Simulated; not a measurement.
# BiSCl: results and run times by method

The system is a crystal of composition BiSCl. A relaxation of cell and atoms at the r²SCAN+rVV10 level (6 atoms, 6×4×4 k mesh) needed 2.1 min, on 2 threads of an Arm Neoverse V1. Every run below took under five minutes.

Starting cell: 6 atoms, space group Pmmn, edges of 3.783, 5.509 and 8.438 Å, angles of 90°, 29.31 Å³ per atom. Relaxation of cell and atoms, run with an electronic-structure code. Settings: plane waves to 500 eV with PAW; a 6×4×4 k mesh; no spin polarisation. r²SCAN+rVV10 took 2.1 min on 2 threads of an Arm Neoverse V1. Result: relaxed volume 29.06 Å³/atom, gap 1.64 eV.

Starting cell: 6 atoms, space group Pmmn, edges of 3.775, 4.576 and 9.411 Å, angles of 90°, 27.09 Å³ per atom. Relaxation of cell and atoms, run with an electronic-structure code. Settings: plane waves to 420 eV with PAW; a 6×6×2 k mesh; no spin polarisation. PBEsol took 79 s on 2 threads of an Arm Neoverse V2. Result: relaxed volume 29.31 Å³/atom, gap 1.24 eV.

The r²SCAN+rVV10 run was launched with `dft run input.yaml --threads 2 --pin off --max-ram 2211MiB --backend cpu --events-out ev --progress --plain --runs-dir out`.

Each time is the wall time of a single run on a shared host, where other jobs can slow it. The program was a development build of December 2026, and later builds may differ in speed. Gaps are read on the k mesh, which can miss the band edges. The results hold for the settings shown, and need not be converged.
